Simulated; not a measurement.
# The cost of calculations on SiNO2

SiNO2 (SMILES O=[Si]=N[O-]) has 4 atoms, and is taken here with a charge of −1 and with spin multiplicity 3, which need not be its ground state. A run at the CCSD(T)/def2-TZVPPD level (165 basis functions) took 68 s, on 2 threads of an Arm Neoverse V1. Every run below took under five minutes.

Neighbour distances: Si–O 1.58 Å, Si–N 1.96 Å, N–O 1.23 Å. Single points, computed with an electronic-structure code. Settings: unrestricted. Hardware for each run: 2 threads of an Arm Neoverse V1.

| Method | Basis | Energy (hartree) | Correlation energy (hartree) | Wall time | Notes |
| --- | --- | --- | --- | --- | --- |
| PBE0 | def2-TZVPD (160 functions) | −494.44870 | – | 4.2 s | also forces |
| CCSD(T) | def2-TZVPPD (165 functions) | −493.98709 | −0.80081 | 68 s | 8 frozen orbitals |

No cost ratio is given, since the runs differ in settings.

The CCSD(T)/def2-TZVPPD run was launched with `dft run input.yaml --threads 2 --pin off --max-ram 4350MiB --events-out events.jsonl --progress --plain --runs-dir runs`.

Each time is the wall time of a single run on a host shared with other jobs, which makes it rough. The program was a development build of December 2026, and later builds may differ in speed. Unless noted, its times include a search for a lower state from other starts. The results hold for the settings shown, and need not be converged.
